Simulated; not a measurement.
COSi2 at 2 levels of theory: results, times and hardware

COSi2 (SMILES O=c1[si]#[si]1) has 4 atoms, and is taken here as neutral and with spin multiplicity 3, which need not be its ground state. A run at the CCSD(T)/def2-TZVPP level (146 basis functions) finished in 64 s, on 2 threads of an Arm Neoverse V1. Every run below took under five minutes.

Neighbour distances: Si–Si 2.25 Å, Si–C 1.92 Å, C–O 1.19 Å. Single point, run with an electronic-structure code. Settings: def2-TZVPP (146 functions); unrestricted. CCSD(T) (12 frozen orbitals) took 64 s on 2 threads of an Arm Neoverse V1. Result: energy −691.15288 hartree, correlation energy −0.61708 hartree.

Another geometry was used too. Neighbour distances: Si–Si 2.23 Å, Si–C 1.78 to 2.19 Å, C–O 1.17 Å. Single point, run with an electronic-structure code. Settings: def2-TZVPD (163 functions); unrestricted. PBE0 took 16 s on 2 threads of an Arm Neoverse V1. Result: energy −691.88160 hartree.

The CCSD(T)/def2-TZVPP run was launched with:
    dft run input.yaml --threads 2 --pin off --max-ram 4350MiB --events-out events.jsonl --progress --plain --runs-dir runs

Times are wall-clock times, each measured once on a host shared with other jobs, which makes it rough. The times of the program are those of a development build of December 2026. Unless noted, its times include a search for a lower state from other starts. The results hold for the settings shown, and need not be converged.
